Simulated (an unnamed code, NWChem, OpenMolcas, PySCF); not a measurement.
# What PBE and CCSD(T) cost for CH5FOSi

CH5FOSi (SMILES C[SiH](O)F) has 9 atoms, and is taken here as neutral and with spin multiplicity 1. A run at the CCSD(T)/def2-SVP level (85 basis functions) needed 19 s in the unnamed code, on 1 thread of an Arm Neoverse V1.

Neighbour distances include: Si–F 1.60 Å, Si–O 1.63 Å, Si–C 1.85 Å, Si–H 1.48 Å. Single points, computed with the unnamed code. Settings: def2-SVP (85 functions). Each run used 1 thread of an Arm Neoverse V1.

| Method | Energy (hartree) | Correlation energy (hartree) | HOMO–LUMO gap (eV) | Wall time | Notes |
| --- | --- | --- | --- | --- | --- |
| PBE | −505.13902 | – | 7.63 | 6.0 s |  |
| SVWN5 | −502.80773 | – | 7.58 | 3.9 s |  |
| r²SCAN | −505.39869 | – | 8.79 | 11 s |  |
| HF | −503.87553 | – | 16.79 | 2.2 s |  |
| B3LYP | −505.55081 | – | 9.47 | 7.2 s |  |
| PBE0 | −505.18244 | – | 10.13 | 6.9 s |  |
| ωB97M-V | −505.43175 | – | 14.03 | 74 s |  |
| B2PLYP | −505.21513 | – | – | 10 s | 8 frozen orbitals |
| MP2 | −504.48912 | −0.61360 | – | 2.6 s | 8 frozen orbitals |
| RPA@PBE | −504.80453 | −0.96527 | – | 9.9 s | 8 frozen orbitals |
| CCSD(T) | −504.53589 | −0.66037 | – | 19 s | 8 frozen orbitals |

On like hardware and at like settings, B2PLYP took about 1.7 times as long as PBE, MP2 about 0.44 times and RPA@PBE about 1.6 times. A ratio under one can come from fewer iterations or a quieter host. No ratio to PBE is drawn for CCSD(T), since the runs differ in settings. MP2 gives 93 % of the correlation energy of CCSD(T).

The geometry is the same as above. Single points, computed with OpenMolcas 26.06. Settings: def2-SVP (85 functions). Each one ran with 1 thread of an Intel Xeon 6975P-C (Granite Rapids).

| Method | Energy (hartree) | Correlation energy (hartree) | HOMO–LUMO gap (eV) | Dipole (D) | Notes |
| --- | --- | --- | --- | --- | --- |
| PBE | −505.13902 | – | 7.63 | 2.15 | also forces |
| r²SCAN | −505.39869 | – | 8.79 | 2.21 | also forces |
| HF | −503.87553 | – | 16.79 | 2.35 | also forces |
| PBE0 | −505.18244 | – | 10.13 | 2.23 | also forces |
| B2PLYP | −505.21513 | – | – | – | 8 frozen orbitals |
| MP2 | −504.48912 | −0.61360 | – | – | 8 frozen orbitals |
| CCSD(T) | −504.53589 | −0.66037 | – | – | 8 frozen orbitals |

MP2 gives 93 % of the correlation energy of CCSD(T).

The geometry is the same as above. Single points, computed with NWChem 7.3.0. Each one ran with 1 thread of an AMD EPYC 9R45 (Zen 5).

| Method | Basis | Energy (hartree) | Correlation energy (hartree) | HOMO–LUMO gap (eV) | Dipole (D) | Notes |
| --- | --- | --- | --- | --- | --- | --- |
| PBE | def2-SVP (85 functions) | −505.13902 | – | – | – | also forces |
| HF | def2-SVP (85 functions) | −503.87553 | – | 16.79 | 2.35 | also forces |
| B3LYP | def2-SVP (85 functions) | −505.55081 | – | 9.47 | 2.19 | also forces |
| B2PLYP | def2-TZVP (160 functions) | −505.64925 | – | – | – | 8 frozen orbitals |
| MP2 | def2-SVP (85 functions) | −504.48912 | −0.61360 | – | – | 8 frozen orbitals; also forces |
| CCSD(T) | def2-SVP (85 functions) | −504.53589 | −0.66037 | – | – | 8 frozen orbitals |

MP2/def2-SVP gives 93 % of the correlation energy of CCSD(T)/def2-SVP.

Neighbour distances include: Si–F 1.60 Å, Si–O 1.63 Å, Si–C 1.85 Å, Si–H 1.48 Å. Single points, run with PySCF 2.14.0. Settings: def2-TZVPP (205 functions). Each run used 1 thread of an Intel Xeon at 2.7 GHz.

| Method | Energy (hartree) | Correlation energy (hartree) | HOMO–LUMO gap (eV) | Dipole (D) | Notes |
| --- | --- | --- | --- | --- | --- |
| PBE-D4 | −505.52985 | – | 7.25 | 2.10 |  |
| r²SCAN-D4 | −505.78703 | – | 8.30 | 2.14 | density fitting with def2-universal-jkfit |
| B3LYP-D4 | −505.94961 | – | 9.01 | 2.13 |  |
| MP2 | −505.05303 | −0.79103 | – | – | 8 frozen orbitals |

No ratio to PBE-D4 is drawn for r²SCAN-D4, B3LYP-D4 or MP2, since the runs differ in settings.

The CCSD(T)/def2-SVP (unnamed code) run was launched with `dft run job.yaml --threads 1 --pin off --max-ram 3480MiB --events-out events.jsonl --progress --plain --runs-dir runs`.

Times are wall-clock times, each measured once on a host shared with other jobs, which makes it rough. The times of the unnamed code are those of a development build of December 2026. Unless noted, its times include a search for a lower state from other starts. The results hold for the settings shown, and need not be converged.
